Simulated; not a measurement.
# What LDA and CCSD(T) cost for CH9BrInSbSiSn

CH9BrInSbSiSn has 15 atoms, and is taken here as neutral and with spin multiplicity 1. A run at the CCSD(T)/def2-TZVPP level (397 basis functions) took 34 s, on one NVIDIA H100 GPU and 4 threads of an AMD EPYC 7R13 (Zen 3). Every run below took under a minute.

Neighbour distances include: Sn–Sb 2.82 Å, In–Sn 3.45 Å, Sn–C 2.15 Å, In–C 2.20 Å. Single points, run with an electronic-structure code. Settings: core potential. Each one ran with one NVIDIA H100 GPU and 4 threads of an AMD EPYC 7R13 (Zen 3).

| Method | Basis | Energy (hartree) | Correlation energy (hartree) | HOMO–LUMO gap (eV) | Dipole (D) | Wall time | Notes |
| --- | --- | --- | --- | --- | --- | --- | --- |
| LDA | def2-TZVPP (397 functions) | −3545.74550 | – | 3.53 | – | 6.0 s |  |
| revPBE-D4 | def2-TZVPP (397 functions) | −3551.79254 | – | 3.71 | – | 9.0 s |  |
| B97M-V | def2-TZVPP (397 functions) | −3551.38607 | – | 4.02 | – | 7.5 s |  |
| r²SCAN-D4 | def2-TZVPP (397 functions) | −3552.09353 | – | 4.07 | 1.70 | 9.5 s | also forces |
| HSE06-D4 | def2-TZVPP (397 functions) | −3551.45370 | – | 4.59 | – | 4.8 s |  |
| PBE0-D4 | def2-TZVPP (397 functions) | −3551.46488 | – | 5.33 | – | 6.5 s |  |
| r²SCAN0-D4 | def2-TZVPP (397 functions) | −3551.99574 | – | 5.59 | – | 6.0 s |  |
| PBE-QIDH | def2-TZVPP (397 functions) | −3550.45331 | – | – | – | 7.5 s | 27 frozen orbitals |
| MP2 | def2-QZVPP (732 functions) | −3548.94225 | −2.55689 | – | – | 14 s | 27 frozen orbitals |
| RPA@PBE | def2-TZVPP (397 functions) | −3548.59665 | −2.38427 | – | – | 8.5 s | 27 frozen orbitals |
| CCSD(T) | def2-TZVPP (397 functions) | −3547.97922 | −1.65892 | – | – | 34 s | 27 frozen orbitals |

No ratio to LDA/def2-TZVPP is drawn for the higher levels, because of different settings or a GPU on a shared host.

The CCSD(T)/def2-TZVPP run was launched with `dft run in.yaml --threads 4 --pin off --events-out ev --progress --plain --max-ram 66560MiB --backend cuda --devices 0, --max-vram 37GiB`.

Each time is the wall time of a single run on a shared host, where other jobs can slow it. Other jobs may have used the GPU too. The program was a development build of December 2026, and later builds may differ in speed. Unless noted, its times include a search for a lower state from other starts. The results hold for the settings shown, and need not be converged.
